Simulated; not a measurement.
# What HF and r²SCAN cost for C2H5BGa

C2H5BGa has 9 atoms, and is taken here as neutral and with spin multiplicity 2. A run at the r²SCAN-D4/def2-SVP level (99 basis functions) needed 3.3 s, on 2 threads of an Arm Neoverse V2. Every run below took under ten seconds.

Neighbour distances include: Ga–C 2.14 Å, C–C 1.46 Å, B–C 1.64 to 1.67 Å, C–H 1.08 to 1.09 Å. Single points, run with an electronic-structure code. Settings: unrestricted. Each one ran with 2 threads of an Arm Neoverse V2.

| Method | Basis | Energy (hartree) | Wall time | Notes |
| --- | --- | --- | --- | --- |
| r²SCAN-D4 | def2-SVP (99 functions) | −2028.43987 | 3.3 s | no search from other starts |
| HF | STO-3G (38 functions) | −2002.96189 | 3.3 s |  |

No ratio is drawn from the two times, since the runs differ in settings. ⟨S²⟩ of the unrestricted determinant reaches 1.65, against 0.75 for a pure spin state.

The r²SCAN-D4/def2-SVP run was launched with `dft run input.yaml --threads 2 --pin off --max-ram 4350MiB --events-out events.jsonl --progress --plain --runs-dir runs`.

Times are wall-clock times, each measured once on a host shared with other jobs, which makes it rough. The program was a development build of December 2026, and later builds may differ in speed. Unless noted, its times include a search for a lower state from other starts. The results hold for the settings shown, and need not be converged.
